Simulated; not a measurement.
AlSi2HO: results and run times by method

AlSi2HO (SMILES [Al][O][Si]#[SiH]) has 5 atoms, and is taken here as neutral and with spin multiplicity 1. A run at the r²SCAN-D4/def2-SVP level (73 basis functions) finished in 1.2 s, on 1 thread of an Intel Xeon 6975P-C (Granite Rapids). Every run below took under ten seconds.

Neighbour distances: Si–Si 2.18 Å, Si–O 1.71 Å, Al–O 1.65 Å, Si–H 1.50 Å. Single points, computed with an electronic-structure code. Hardware for each run: 1 thread of an Intel Xeon 6975P-C (Granite Rapids).

Method     Basis                    Energy (hartree)  HOMO–LUMO gap (eV)  Wall time  Notes
r²SCAN-D4  def2-SVP (73 functions)  −896.73529        0.65                1.2 s      no search from other starts
HF         STO-3G (33 functions)    −884.45953        –                   0.22 s

No cost ratio is given, since the runs differ in settings.

The r²SCAN-D4/def2-SVP run was launched with:
    dft run input.yaml --threads 1 --pin off --max-ram 2610MiB --events-out events.jsonl --progress --plain --runs-dir runs

Each time is the wall time of a single run on a shared host, where other jobs can slow it. The times of the program are those of a development build of December 2026. Unless noted, its times include a search for a lower state from other starts. Results belong to these settings; their convergence is not shown here.
